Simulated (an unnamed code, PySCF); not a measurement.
# The cost of calculations on C3H9BCl3N

C3H9BCl3N has 17 atoms, and is taken here as neutral and with spin multiplicity 1.

Neighbour distances: B–Cl 1.84 Å, C–N 1.48 Å, B–N 1.66 Å, C–H 1.10 Å. Single points, computed with the unnamed code. Settings: def2-TZVPP.

| Method | Energy (hartree) | Dipole (D) | Wall time | Hardware | Notes |
| --- | --- | --- | --- | --- | --- |
| LDA | −1573.89809 | 6.21 | 2.8 s | 8 threads, AMD EPYC 7R43 (Zen 3) | also forces |
| PBE-D4 | −1579.37654 | 6.20 | 4.0 s | 8 threads, AMD EPYC 7R43 (Zen 3) | also forces |
| B97M-V | −1579.85252 | 6.28 | 13 s | 8 threads, AMD EPYC 7R43 (Zen 3) | also forces |
| r²SCAN-D4 | −1579.99646 | 6.41 | 6.7 s | 8 threads, AMD EPYC 7R43 (Zen 3) | also forces |
| B3LYP-D4 | −1580.28076 | 6.41 | 8.8 s | 8 threads, AMD EPYC 7R43 (Zen 3) | also forces |
| PBE0-D4 | −1579.52061 | 6.42 | 8.8 s | 8 threads, AMD EPYC 7R43 (Zen 3) | also forces |
| ωB97M-V | −1580.03935 | 6.42 | 15 s | 8 threads, AMD EPYC 7R43 (Zen 3) | also forces |
| B2PLYP | −1579.62570 | – | 10 s | 8 threads, AMD EPYC 7R43 (Zen 3) |  |
| MP2 | −1578.16447 | – | 8.0 s | 8 threads, AMD EPYC 7R43 (Zen 3) |  |
| CCSD(T) | −1578.31069 | – | 15 s | 1 × NVIDIA H100 + 4 threads, AMD EPYC 7R13 (Zen 3) |  |

With matching settings and hardware, r²SCAN-D4 took about 1.7 times as long as PBE-D4, and ωB97M-V about 3.9 times. No ratio to PBE-D4 is drawn for B2PLYP, MP2 or CCSD(T), since the runs differ in hardware or settings.

Neighbour distances: B–Cl 1.84 Å, C–N 1.48 Å, B–N 1.66 Å, C–H 1.10 Å. Single points, run with PySCF 2.14.0. Settings: density fitting. Hardware for each run: 4 threads of an Arm Neoverse N1.

| Method | Basis | Energy (hartree) | Correlation energy (hartree) | HOMO–LUMO gap (eV) | Dipole (D) | Notes |
| --- | --- | --- | --- | --- | --- | --- |
| PBE-D4 | def2-TZVPP (407 functions) | −1579.37670 | – | 6.25 | 6.20 |  |
| r²SCAN-D4 | def2-TZVPP (407 functions) | −1579.99680 | – | 7.22 | 6.41 |  |
| ωB97M-V | def2-TZVPP (407 functions) | −1580.03947 | – | 12.14 | 6.42 |  |
| B2PLYP | def2-TZVPP (407 functions) | −1579.62563 | – | – | – | 20 frozen orbitals |
| MP2 | def2-TZVPP (407 functions) | −1578.16400 | −1.44693 | – | – | 20 frozen orbitals |
| CCSD(T) | def2-SVP (169 functions) | −1577.27675 | −1.23701 | – | – | 20 frozen orbitals |

The CCSD(T)/def2-SVP run was launched with `python input.py`.

Each time is the wall time of a single run on a shared host, where other jobs can slow it. Other jobs may have used the GPU too. The times of the unnamed code are those of a development build of December 2026. Unless noted, its times include a search for a lower state from other starts. The results hold for the settings shown, and need not be converged.
